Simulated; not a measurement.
Timings for CH4F2SSn: PBE, CCSD(T) and more

CH4F2SSn has 9 atoms, and is taken here with a charge of +1 and with spin multiplicity 2. A run at the CCSD(T)/def2-TZVPP level (241 basis functions) needed 22 s, on one NVIDIA H100 GPU and 2 threads of an AMD EPYC 7R13 (Zen 3). Every run below took under a minute.

Neighbour distances include: Sn–S 2.35 Å, Sn–F 1.91 Å, C–S 1.82 Å, Sn–H 1.69 Å. Single points, computed with an electronic-structure code. Settings: unrestricted; core potential.

Method     Basis                       Energy (hartree)  Correlation energy (hartree)  Wall time  Hardware                                            Notes
PBE-D4     def2-TZVPP (241 functions)  −852.13190        –                             11 s       2 threads, AMD EPYC 7R13 (Zen 3)
r²SCAN-D4  def2-TZVPP (241 functions)  −852.49308        –                             21 s       2 threads, AMD EPYC 7R13 (Zen 3)
B3LYP-D4   def2-TZVPP (241 functions)  −852.64157        –                             12 s       2 threads, AMD EPYC 7R13 (Zen 3)
PBE0-D4    def2-TZVPP (241 functions)  −852.17051        –                             12 s       2 threads, AMD EPYC 7R13 (Zen 3)
ωB97M-V    def2-TZVPP (241 functions)  −852.39266        –                             27 s       2 threads, AMD EPYC 7R13 (Zen 3)
B2PLYP     def2-TZVPP (241 functions)  −852.05932        –                             20 s       2 threads, AMD EPYC 7R13 (Zen 3)                    12 frozen orbitals
MP2        def2-QZVPP (443 functions)  −851.28245        −1.42092                      19 s       1 × NVIDIA H100 + 2 threads, AMD EPYC 7R13 (Zen 3)  12 frozen orbitals
CCSD(T)    def2-TZVPP (241 functions)  −851.03513        −1.20099                      22 s       1 × NVIDIA H100 + 2 threads, AMD EPYC 7R13 (Zen 3)  12 frozen orbitals

No ratio to PBE-D4/def2-TZVPP is drawn for the higher levels, because of different hardware or settings or searches for a lower state.

The CCSD(T)/def2-TZVPP run was launched with:
    dft run in.yaml --threads 2 --pin off --events-out ev --progress --plain --max-ram 32768MiB --backend cuda --devices 0, --max-vram 18GiB

Each time is the wall time of a single run on a shared host, where other jobs can slow it. Other jobs may have used the GPU too. The times of the program are those of a development build of December 2026. Unless noted, its times include a search for a lower state from other starts. Results belong to these settings; their convergence is not shown here.
